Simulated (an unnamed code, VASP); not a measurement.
MgIBr at 6 levels of theory: results, times and hardware

The system is a slab of composition MgIBr. A run at the HSE06 level (3 atoms, 6×6×1 k mesh) finished in 5.8 min in the unnamed code, on 4 threads of an Arm Neoverse N1.

Cell: 3 atoms, edges of 4.038, 4.038 and 30.147 Å, angles of 90°, 90° and 120°. Single points with forces, stress and bands on a path, run with the unnamed code. Settings: no spin polarisation. Hardware for each run: 4 threads of an Arm Neoverse N1.

Method  Basis        k mesh   Gap (eV)  Largest force (eV/Å)  Wall time  Notes
PBE     PAW, 420 eV  12×12×1  3.59      0.091                 16 s       also fields on a grid
r²SCAN  PAW, 500 eV  12×12×1  4.35      0.004                 29 s
HF      PAW, 420 eV  6×6×1    9.71      0.188                 5.2 min    also fields on a grid
HSE06   PAW, 420 eV  6×6×1    4.60      0.049                 5.8 min    also fields on a grid
PBE0    PAW, 420 eV  6×6×1    5.29      0.044                 5.4 min    also fields on a grid

On like hardware and at like settings, PBE0 took about as long as HF.

The cell is the same as above. Single points with forces, stress and fields on a grid, computed with VASP 6.6.1. Settings: no spin polarisation. Each run used 1 MPI rank on an Intel Xeon.

Method  Basis                    k mesh   Gap (eV)  Largest force (eV/Å)
PBE     PAW (Br, I, Mg), 520 eV  12×12×1  3.57      0.080
r²SCAN  PAW (Br, I, Mg), 580 eV  6×6×1    4.32      0.028
PBE0    PAW (Br, I, Mg), 520 eV  6×6×1    5.27      0.067

Another structure of this composition, at the start: 3 atoms, edges of 4.055, 4.055 and 30.147 Å, angles of 90°, 90° and 120°. Relaxations of the atoms and part of the cell, computed with the unnamed code. Settings: a 6×6×1 k mesh; no spin polarisation. Hardware for each run: 4 threads of an Arm Neoverse N1.

Method  Basis        Gap (eV)  Wall time  Notes
LDA     PAW, 420 eV  3.41      16 s       also fields on a grid
r²SCAN  PAW, 500 eV  4.35      43 s

No cost ratio is given, since the runs differ in settings.

The HSE06 run was launched with:
    dft run input.yaml --threads 4 --pin off --max-ram 5529MiB --backend cpu --events-out ev --progress --plain --runs-dir out

Each time is the wall time of a single run on a shared host, where other jobs can slow it. The unnamed code was a development build of December 2026, and later builds may differ in speed. Gaps lie between the cell's highest filled and lowest empty level on the k mesh. The results hold for the settings shown, and need not be converged.
